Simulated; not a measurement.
# How long does PBE0 take for ZrH2O2F2?

ZrH2O2F2 has 7 atoms, and is taken here as neutral and with spin multiplicity 1. A geometry optimisation at the PBE0-D4/def2-TZVP level (176 basis functions) needed 25 s, on 4 threads of an Arm Neoverse V1. Every run below took under a minute.

Neighbour distances: Zr–F 1.87 Å, Zr–O 1.86 to 1.87 Å, Zr–H 2.53 Å, O–H 0.96 to 0.97 Å. Single points, computed with an electronic-structure code. Each run used 2 threads of an Arm Neoverse V1.
- r²SCAN-D4 (def2-SVP, 97 functions; no search from other starts; core potential): 2.1 s; energy −398.27671 hartree, HOMO–LUMO gap 7.68 eV
- HF (STO-3G, 49 functions): 0.36 s; energy −3848.48037 hartree

No ratio is drawn from the two times, since the runs differ in settings.

Neighbour distances at the start: Zr–F 1.87 Å, Zr–O 1.86 to 1.87 Å, Zr–H 2.52 Å, O–H 0.96 to 0.97 Å. Geometry optimisation, run with an electronic-structure code. Settings: def2-TZVP (176 functions); core potential. PBE0-D4 took 25 s on 4 threads of an Arm Neoverse V1. Result: energy −398.49992 hartree, dipole 3.47 D.

The PBE0-D4/def2-TZVP run was launched with `dft run in.yaml --threads 4 --pin off --events-out ev --progress --plain --max-ram 10444MiB`.

Times are wall-clock times, each measured once on a shared host, where other jobs can slow it. The times of the program are those of a development build of December 2026. Unless noted, its times include a search for a lower state from other starts. The results hold for the settings shown, and need not be converged.
